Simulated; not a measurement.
# How long does HSE06 take for AgSi23O48?

The system is a supercell of composition AgSi23O48 with a charge of −2 per cell. A run at the HSE06 level (72 atoms, 1×1×1 shifted k mesh) took 40 s, on one NVIDIA GB300 GPU and 8 threads of an Arm Neoverse V2.

Cell: 72 atoms, edges of 9.902, 9.902 and 10.886 Å, angles of 90°, 90° and 120°, 12.84 Å³ per atom. Single point with forces, populations and analysis of states, computed with an electronic-structure code. Settings: plane waves to 420 eV with PAW; a 1×1×1 shifted k mesh; spin-polarised; symmetry off. HSE06 took 40 s on one NVIDIA GB300 GPU and 8 threads of an Arm Neoverse V2. Result: gap 2.38 eV, largest force 0.639 eV/Å, net moment 1.00 μB.

The forces show that the atoms are well away from equilibrium.

Starting cell: 72 atoms, edges of 9.902, 9.902 and 10.886 Å, angles of 90°, 90° and 120°, 12.84 Å³ per atom. Its atoms' positions may differ from those above. Relaxation of the atoms, computed with an electronic-structure code. Further output: populations. Settings: plane waves to 420 eV with PAW; a 1×1×1 shifted k mesh; spin-polarised; symmetry off. PBEsol took 21 s on one NVIDIA GB300 GPU and 8 threads of an Arm Neoverse V2. Result: gap 0.55 eV, net moment 1.00 μB.

The HSE06 run was launched with `dft run in.yaml --threads 8 --pin off --max-ram 118750MiB --runs-dir r --events-out ev --progress --plain --backend cuda --devices 0,`.

Times are wall-clock times, each measured once on a host shared with other jobs, which makes it rough. Other jobs may have used the GPU too. The times of the program are those of a development build of December 2026. With spin, its times can include a search for a lower state. Gaps lie between the cell's highest filled and lowest empty level on the k mesh. The 1×1×1 mesh is coarse, and a denser one would cost more. Results belong to these settings; their convergence is not shown here.
